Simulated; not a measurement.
Timings for Ga2N: PBE, CCSD(T) and more

Ga2N has 3 atoms, and is taken here with a charge of +1 and with spin multiplicity 5, which need not be its ground state. A run at the CCSD(T)/def2-TZVPP level (127 basis functions) finished in 8.5 s, on 4 threads of an Arm Neoverse V2, building on an earlier run.

Neighbour distances: Ga–Ga 2.87 Å, Ga–N 2.15 Å. Single points, computed with an electronic-structure code. Settings: unrestricted; no search from other starts. Hardware for each run: 4 threads of an Arm Neoverse V2.

Method        Basis                       Energy (hartree)  Correlation energy (hartree)  Wall time  Notes
PBE-D4        def2-TZVP (127 functions)   −3903.42061       –                             1.2 s      started from an earlier run
r²SCAN-D4     def2-TZVP (127 functions)   −3904.00632       –                             3.7 s      started from an earlier run
HF            STO-3G (41 functions)       −3855.46738       –                             0.75 s
CAM-B3LYP-D4  def2-TZVP (127 functions)   −3904.26337       –                             2.4 s      started from an earlier run
r²SCAN0-D4    def2-TZVP (127 functions)   −3903.94580       –                             3.8 s      started from an earlier run
ωB97M-V       def2-TZVP (127 functions)   −3903.83317       –                             6.5 s      started from an earlier run
MP2           def2-TZVP (127 functions)   −3901.12493       −0.48445                      1.3 s      19 frozen orbitals; started from an earlier run
RPA@PBE       def2-TZVP (127 functions)   −3901.38331       −0.81495                      1.9 s      19 frozen orbitals; started from an earlier run
CCSD(T)       def2-TZVPP (127 functions)  −3901.16866       −0.52818                      8.5 s      19 frozen orbitals; started from an earlier run

No ratio to PBE-D4/def2-TZVP is drawn for the higher levels, because of different settings or a start from an earlier run. ⟨S²⟩ of the unrestricted determinant reaches 6.75, against 6.00 for a pure spin state.

The CCSD(T)/def2-TZVPP run was launched with:
    dft run in.yaml --threads 4 --pin off --events-out ev --progress --plain --max-ram 3916MiB

Times are wall-clock times, each measured once on a shared host, where other jobs can slow it. The program was a development build of December 2026, and later builds may differ in speed. The results hold for the settings shown, and need not be converged.
